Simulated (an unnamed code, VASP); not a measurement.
# The cost of calculations on CaHg2As2

The system is a crystal of composition CaHg2As2. A run at the HSE06 level (5 atoms, 3×3×1 k mesh) needed 4.2 min in VASP, with 1 MPI rank on an Intel Xeon Platinum 8488C (Sapphire Rapids).

Cell: 5 atoms, space group P-3m1, edges of 4.508, 4.508 and 7.592 Å, angles of 90°, 90° and 120°, 26.72 Å³ per atom. Single point with forces and stress, run with VASP 6.6.1. Settings: plane waves to 400 eV with PAW (As, Ca_sv, Hg); a 3×3×1 k mesh; no spin polarisation. HSE06 took 4.2 min with 1 MPI rank on an Intel Xeon Platinum 8488C (Sapphire Rapids). Result: no gap, pressure −2.0 GPa, largest force 0.679 eV/Å.

The forces show that the atoms are well away from equilibrium. The time of HSE06 includes a first step with PBE, which took 12 s. A busy host probably lengthened the run of HSE06.

Another cell: 5 atoms, space group P-3m1, edges of 4.498, 4.498 and 7.350 Å, angles of 90°, 90° and 60°, 25.75 Å³ per atom. Single point with forces and stress, run with the unnamed code. Settings: plane waves to 500 eV with PAW; a 5×5×3 k mesh; no spin polarisation; r²SCAN. Result: no gap, pressure −2.0 GPa, largest force 0.355 eV/Å.

Each step of the HSE06 run was launched with `mpirun -np 1 vasp_std > vasp.out`.

Each time is the wall time of a single run on a shared host, where other jobs can slow it. The 3×3×1 mesh is coarse, and a denser one would cost more. Results belong to these settings; their convergence is not shown here.
